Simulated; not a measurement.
# C14H18Ru at 7 levels of theory: results, times and hardware

C14H18Ru has 33 atoms, and is taken here as neutral and with spin multiplicity 1. A run at the CCSD(T)/def2-SVP level (317 basis functions) finished in 24 s, on one NVIDIA H100 GPU and 2 threads of an AMD EPYC 7R13 (Zen 3), building on an earlier run. Every run below took under a minute.

Neighbour distances: Ru–C 2.17 to 2.18 Å, C–C 1.43 to 1.50 Å, C–H 1.09 to 1.11 Å. Single points, run with an electronic-structure code. Settings: no search from other starts. Hardware for each run: one NVIDIA H100 GPU and 2 threads of an AMD EPYC 7R13 (Zen 3).

| Method | Basis | Energy (hartree) | Correlation energy (hartree) | HOMO–LUMO gap (eV) | Wall time | Notes |
| --- | --- | --- | --- | --- | --- | --- |
| PBE-D4 | def2-SVP (317 functions) | −638.26260 | – | 4.03 | 2.9 s | core potential; started from an earlier run |
| r²SCAN-D4 | def2-TZVP (582 functions) | −639.25393 | – | 4.41 | 3.9 s | density fitting; core potential; started from an earlier run |
| HF | STO-3G (115 functions) | −4931.93034 | – | 14.13 | 1.6 s |  |
| PBE0-D4 | def2-SVP (317 functions) | −638.29390 | – | 6.42 | 2.9 s | core potential; started from an earlier run |
| B2PLYP | STO-3G (115 functions) | −4936.09001 | – | – | 3.0 s | 28 frozen orbitals; unrestricted |
| MP2 | def2-TZVP (582 functions) | −637.83324 | −2.88742 | – | 5.5 s | 14 frozen orbitals; core potential; started from an earlier run |
| CCSD(T) | def2-SVP (317 functions) | −636.90913 | −2.56450 | – | 24 s | 14 frozen orbitals; core potential; started from an earlier run |

No ratio to PBE-D4/def2-SVP is drawn for the higher levels, because of different settings or a start from an earlier run.

The CCSD(T)/def2-SVP run was launched with `dft run in.yaml --threads 2 --pin off --events-out ev --progress --plain --max-ram 22528MiB --backend cuda --devices 0, --max-vram 18GiB`.

Each time is the wall time of a single run on a shared host, where other jobs can slow it. Other jobs may have used the GPU too. The times of the program are those of a development build of December 2026. Results belong to these settings; their convergence is not shown here.
